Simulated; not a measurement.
# Si8O17: results and run times by method

The system is a supercell of composition Si8O17 with a charge of +1 per cell. A run at the HSE06 level (25 atoms, 1×1×1 shifted k mesh) took 17 s, on 8 threads of an Intel Xeon 6975P-C (Granite Rapids), building on an earlier run.

Cell: 25 atoms, edges of 8.726, 8.726 and 7.186 Å, angles of 65.7°, 65.7° and 48.6°, 14.65 Å³ per atom. Single points with forces, computed with an electronic-structure code. Settings: a 1×1×1 shifted k mesh; spin-polarised; total moment held. Each one ran with 8 threads of an Intel Xeon 6975P-C (Granite Rapids).

| Method | Basis | Gap (eV) | Largest force (eV/Å) | Net moment (μB) | Wall time | Notes |
| --- | --- | --- | --- | --- | --- | --- |
| PBE | PAW (an earlier set), 550 eV | 0.55 | 0.026 | 1.00 | 3.5 s |  |
| r²SCAN | PAW (an earlier set), 500 eV | 1.00 | 0.721 | 1.00 | 4.1 s |  |
| HSE06 | PAW (an earlier set), 420 eV | 2.52 | 1.894 | 1.00 | 17 s | started from an earlier run; also populations, field gradients and analysis of states |

No ratio to PBE is drawn for r²SCAN or HSE06, since the runs differ in settings.

The HSE06 run was launched with `dft run input.yaml --threads 8 --pin off --max-ram 18841MiB --backend cpu --events-out ev --progress --plain --runs-dir out`.

Times are wall-clock times, each measured once on a host shared with other jobs, which makes it rough. The program was a development build of December 2026, and later builds may differ in speed. With spin, its times can include a search for a lower state. Gaps lie between the cell's highest filled and lowest empty level on the k mesh. The 1×1×1 mesh is coarse, and a denser one would cost more. The results hold for the settings shown, and need not be converged.
